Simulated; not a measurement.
# The cost of calculations on C4H8BClO

C4H8BClO (SMILES ClC1CC[O+]2[BH2-]C12) has 15 atoms, and is taken here as neutral and with spin multiplicity 1. A run at the CCSD(T)/def2-SVP level (142 basis functions) took 15 s, on 2 threads of an Intel Xeon 6975P-C (Granite Rapids). Every run below took under a minute.

Neighbour distances include: C–Cl 1.84 Å, C–O 1.46 to 1.53 Å, B–O 1.65 Å, C–C 1.50 to 1.53 Å. Single points, run with an electronic-structure code. Each one ran with 2 threads of an Intel Xeon 6975P-C (Granite Rapids).
- MP2 (def2-TZVPP, 340 functions; 11 frozen orbitals): 10 s; energy −716.45219 hartree, correlation energy −1.21246 hartree
- CCSD(T) (def2-SVP, 142 functions; 11 frozen orbitals): 15 s; energy −715.86079 hartree, correlation energy −1.06698 hartree

No cost ratio is given, since the runs differ in settings.

Another geometry was used too. Neighbour distances include: C–Cl 1.81 Å, C–O 1.42 to 1.46 Å, B–O 1.56 Å, C–C 1.50 to 1.53 Å. Single point, run with an electronic-structure code. Settings: def2-SVP (142 functions); no search from other starts. r²SCAN-D4 took 1.9 s on 2 threads of an Intel Xeon 6975P-C (Granite Rapids). Result: energy −716.96402 hartree, HOMO–LUMO gap 6.63 eV.

The CCSD(T)/def2-SVP run was launched with `dft run input.yaml --threads 2 --pin off --max-ram 5220MiB --events-out events.jsonl --progress --plain --runs-dir runs`.

Each time is the wall time of a single run on a host shared with other jobs, which makes it rough. The program was a development build of December 2026, and later builds may differ in speed. Unless noted, its times include a search for a lower state from other starts. The results hold for the settings shown, and need not be converged.
